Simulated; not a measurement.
# The cost of calculations on VNH4O3

VNH4O3 (SMILES [NH2][V](=[O])([OH])[OH]) has 9 atoms, and is taken here as neutral and with spin multiplicity 1. A run at the CCSD(T)/def2-TZVPP level (244 basis functions) needed 4.2 min, on 4 threads of an Intel Xeon Platinum 8259CL (Cascade Lake). Every run below took under five minutes.

Neighbour distances: V–O 1.55 to 1.78 Å, V–N 1.82 Å, O–H 0.96 Å, N–H 1.01 Å. Single points, computed with an electronic-structure code. Each run used 4 threads of an Intel Xeon Platinum 8259CL (Cascade Lake).

| Method | Basis | Energy (hartree) | Correlation energy (hartree) | HOMO–LUMO gap (eV) | Dipole (D) | Wall time | Notes |
| --- | --- | --- | --- | --- | --- | --- | --- |
| LDA | def2-TZVPP (244 functions) | −1222.97394 | – | 3.69 | – | 2.6 s |  |
| BLYP-D4 | def2-TZVPP (244 functions) | −1227.16826 | – | 3.68 | – | 3.8 s |  |
| B97M-V | def2-TZVPP (244 functions) | −1226.81783 | – | 4.09 | – | 9.5 s |  |
| r²SCAN-D4 | def2-TZVPP (244 functions) | −1226.98492 | – | 4.04 | 4.89 | 4.6 s | also forces |
| CAM-B3LYP-D4 | def2-TZVPP (244 functions) | −1227.05657 | – | 8.55 | – | 7.0 s |  |
| HSE06-D4 | def2-TZVPP (244 functions) | −1226.57891 | – | 5.25 | – | 6.5 s |  |
| PBE0-D4 | def2-TZVPP (244 functions) | −1226.59955 | – | 6.04 | – | 5.5 s |  |
| B2PLYP | def2-TZVPP (244 functions) | −1226.79713 | – | – | – | 15 s | 9 frozen orbitals |
| MP2 | def2-QZVPP (441 functions) | −1226.12144 | −1.71087 | – | – | 24 s | 9 frozen orbitals |
| RPA@PBE | def2-TZVPP (244 functions) | −1226.55946 | −2.29861 | – | – | 12 s | 9 frozen orbitals |
| CCSD(T) | def2-TZVPP (244 functions) | −1225.99194 | −1.61193 | – | – | 4.2 min | 9 frozen orbitals |

At the same numerical settings on the same kind of machine, B2PLYP/def2-TZVPP took about 5.9 times as long as LDA/def2-TZVPP, RPA@PBE/def2-TZVPP about 4.5 times and CCSD(T)/def2-TZVPP about 97 times. No ratio to LDA/def2-TZVPP is drawn for r²SCAN-D4/def2-TZVPP or MP2/def2-QZVPP, since the runs differ in settings.

The CCSD(T)/def2-TZVPP run was launched with `dft run in.yaml --threads 4 --pin off --events-out ev --progress --plain --max-ram 10444MiB`.

Each time is the wall time of a single run on a shared host, where other jobs can slow it. The times of the program are those of a development build of December 2026. Unless noted, its times include a search for a lower state from other starts. Results belong to these settings; their convergence is not shown here.
